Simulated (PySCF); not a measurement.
# CH5FNOTa at 4 levels of theory: results, times and hardware

CH5FNOTa (SMILES [CH3][Ta]([NH2])(=[O])[F]) has 10 atoms, and is taken here as neutral and with spin multiplicity 1. A run at the PBE0/def2-SVP level (113 basis functions) needed 2.1 min in PySCF, on 1 thread of an Intel Xeon at 2.5 GHz (Skylake/Cascade Lake).

Neighbour distances include: Ta–F 1.89 Å, Ta–O 1.72 Å, Ta–N 1.97 Å, Ta–C 2.16 Å. Single points with forces, run with PySCF 2.14.0. Settings: core potential. Each one ran with 1 thread of an Intel Xeon at 2.5 GHz (Skylake/Cascade Lake).
- PBE (def2-TZVP, 194 functions): 4.9 min; energy −328.01149 hartree, HOMO–LUMO gap 4.94 eV, dipole 3.59 D
- HF (def2-SVP, 113 functions): 49 s; energy −325.85917 hartree, HOMO–LUMO gap 13.80 eV, dipole 4.28 D
- M06-2X (def2-TZVP, 194 functions): 7.7 min; energy −328.04406 hartree, HOMO–LUMO gap 9.47 eV, dipole 3.84 D
- PBE0 (def2-SVP, 113 functions): 2.1 min; energy −327.62353 hartree, HOMO–LUMO gap 7.21 eV, dipole 3.85 D

On like hardware and at like settings, M06-2X/def2-TZVP took about 1.6 times as long as PBE/def2-TZVP. No ratio to PBE/def2-TZVP is drawn for PBE0/def2-SVP, since the runs differ in settings.

The PBE0/def2-SVP run was launched with `OMP_NUM_THREADS=1 python run.py`.

Each time is the wall time of a single run on a shared host, where other jobs can slow it. The results hold for the settings shown, and need not be converged.
